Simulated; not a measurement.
# What LDA and r²SCAN cost for MgZn3O4

The system is a periodic cell of composition MgZn3O4. A relaxation of cell and atoms at the r²SCAN level (16 atoms, 6×6×6 k mesh) finished in 7.9 min, on 8 threads of an Intel Xeon Platinum 8259CL (Cascade Lake).

Starting cell: 16 atoms, space group P-1, edges of 5.642, 6.118 and 6.515 Å, angles of 105.4°, 90° and 117.5°, 11.90 Å³ per atom. Relaxations of cell and atoms, computed with an electronic-structure code. Settings: no spin polarisation.

| Method | Basis | k mesh | Relaxed volume (Å³/atom) | Gap (eV) | Wall time | Hardware | Notes |
| --- | --- | --- | --- | --- | --- | --- | --- |
| LDA | PAW (an earlier set), 420 eV | 6×6×6 | 10.82 | 1.55 | 2.4 min | 8 threads, Intel Xeon 6975P-C (Granite Rapids) | also fields on a grid |
| PBEsol | PAW (an earlier set), 420 eV | 6×6×6 | 11.24 | 1.41 | 2.4 min | 8 threads, Intel Xeon 6975P-C (Granite Rapids) | also fields on a grid |
| r²SCAN | PAW, 500 eV | 6×6×6 | 11.23 | 1.99 | 7.9 min | 8 threads, Intel Xeon Platinum 8259CL (Cascade Lake) |  |
| r²SCAN | PAW, 600 eV | 8×8×6 | 11.23 | 2.00 | 16 min | 8 threads, Intel Xeon Platinum 8259CL (Cascade Lake) | also fields on a grid |

No ratio to LDA is drawn for r²SCAN (6×6×6 mesh) or r²SCAN (8×8×6 mesh), since the runs differ in hardware and settings.

The r²SCAN (6×6×6 mesh) run was launched with `dft run input.yaml --threads 8 --pin off --max-ram 22528MiB --backend cpu --events-out ev --progress --plain --runs-dir out`.

Each time is the wall time of a single run on a shared host, where other jobs can slow it. The times of the program are those of a development build of December 2026. Gaps are read on the k mesh, which can miss the band edges. The results hold for the settings shown, and need not be converged.
